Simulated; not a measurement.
# The cost of calculations on IF

IF has 2 atoms, and is taken here with a charge of +1 and with spin multiplicity 2. A run at the CCSD(T)/def2-QZVPP level (139 basis functions) finished in 17 s, on one NVIDIA H100 GPU and 2 threads of an AMD EPYC 7R13 (Zen 3). Every run below took under a minute.

Neighbour distances: I–F 1.90 Å. Single points, computed with an electronic-structure code. Settings: unrestricted; core potential.

| Method | Basis | Energy (hartree) | Correlation energy (hartree) | Wall time | Hardware | Notes |
| --- | --- | --- | --- | --- | --- | --- |
| PBE-D4 | def2-TZVPP (81 functions) | −397.07046 | – | 4.1 s | 2 threads, AMD EPYC 7R13 (Zen 3) |  |
| r²SCAN-D4 | def2-TZVPP (81 functions) | −397.23930 | – | 3.5 s | 2 threads, AMD EPYC 7R13 (Zen 3) |  |
| B3LYP-D4 | def2-TZVPP (81 functions) | −397.26063 | – | 2.0 s | 2 threads, AMD EPYC 7R13 (Zen 3) |  |
| PBE0-D4 | def2-TZVPP (81 functions) | −397.08047 | – | 1.7 s | 2 threads, AMD EPYC 7R13 (Zen 3) |  |
| ωB97M-V | def2-TZVPP (81 functions) | −397.12267 | – | 3.7 s | 2 threads, AMD EPYC 7R13 (Zen 3) |  |
| B2PLYP | def2-TZVPP (81 functions) | −396.94569 | – | 3.6 s | 2 threads, AMD EPYC 7R13 (Zen 3) | 5 frozen orbitals |
| CCSD(T) | def2-TZVPP (81 functions) | −396.44475 | −0.71612 | 12 s | 2 threads, AMD EPYC 7R13 (Zen 3) | 5 frozen orbitals |
| CCSD(T) | def2-QZVPP (139 functions) | −396.62843 | −0.88989 | 17 s | 1 × NVIDIA H100 + 2 threads, AMD EPYC 7R13 (Zen 3) | 5 frozen orbitals |

No ratio to PBE-D4/def2-TZVPP is drawn for the higher levels, because of different hardware or settings or searches for a lower state. A busy host probably lengthened the runs of PBE-D4/def2-TZVPP and CCSD(T)/def2-QZVPP.

The CCSD(T)/def2-QZVPP run was launched with `dft run in.yaml --threads 2 --pin off --events-out ev --progress --plain --max-ram 32768MiB --backend cuda --devices 0, --max-vram 18GiB`.

Times are wall-clock times, each measured once on a shared host, where other jobs can slow it. Other jobs may have used the GPU too. The program was a development build of December 2026, and later builds may differ in speed. Unless noted, its times include a search for a lower state from other starts. Results belong to these settings; their convergence is not shown here.
